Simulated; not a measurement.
# The cost of calculations on C27H17F3O4

C27H17F3O4 (SMILES COc1ccc(-c2ccc(-c3ccc(-c4ccc(-c5ccc(C(F)=C(F)F)cc5)o4)o3)o2)cc1) has 51 atoms, and is taken here as neutral and with spin multiplicity 3, which need not be its ground state. A run at the PBE0-D4/def2-TZVP level (1156 basis functions) finished in 33 s, on one NVIDIA H100 GPU and 2 threads of an AMD EPYC 7R13 (Zen 3). Every run below took under a minute.

Neighbour distances: C–F 1.32 to 1.35 Å, C–O 1.36 to 1.41 Å, C–C 1.36 to 1.46 Å, C–H 1.09 to 1.11 Å. Single points, run with an electronic-structure code. Settings: def2-TZVP (1156 functions); unrestricted; no search from other starts; density fitting. Each run used one NVIDIA H100 GPU and 2 threads of an AMD EPYC 7R13 (Zen 3).

| Method | Energy (hartree) | Wall time | Notes |
| --- | --- | --- | --- |
| PBE-D4 | −1638.21051 | 13 s | started from an earlier run |
| PBE0-D4 | −1638.24140 | 33 s |  |

No ratio is drawn from the two times, since the runs differ in settings.

The PBE0-D4 run was launched with `dft run in.yaml --threads 2 --pin off --events-out ev --progress --plain --max-ram 32768MiB --backend cuda --devices 0, --max-vram 18GiB`.

Each time is the wall time of a single run on a shared host, where other jobs can slow it. Other jobs may have used the GPU too. The program was a development build of December 2026, and later builds may differ in speed. Results belong to these settings; their convergence is not shown here.
